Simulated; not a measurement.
# How long does r²SCAN take for HgZn3?

The system is a crystal of composition HgZn3. A relaxation of cell and atoms at the r²SCAN level (4 atoms, 4×4×4 k mesh) took 17 s, on 1 thread of an Arm Neoverse V2. Every run below took under a minute.

Starting cell: 4 atoms, space group Fm-3m, edges of 4.708 Å, angles of 60°, 18.45 Å³ per atom. Relaxations of cell and atoms, computed with an electronic-structure code. Settings: no spin polarisation.
- PBE (plane waves to 420 eV with PAW; 12×12×12 mesh): 43 s on 1 thread of an Intel Xeon at 2.7 GHz; relaxed volume 18.03 Å³/atom, no gap
- r²SCAN (plane waves to 500 eV with PAW; 4×4×4 mesh): 17 s on 1 thread of an Arm Neoverse V2; relaxed volume 17.11 Å³/atom, no gap

No ratio is drawn from the two times, since the runs differ in hardware and settings.

The r²SCAN run was launched with `dft run input.yaml --threads 1 --pin off --max-ram 3072MiB --backend cpu --events-out ev --progress --plain --runs-dir out`.

Each time is the wall time of a single run on a host shared with other jobs, which makes it rough. The program was a development build of December 2026, and later builds may differ in speed. Results belong to these settings; their convergence is not shown here.
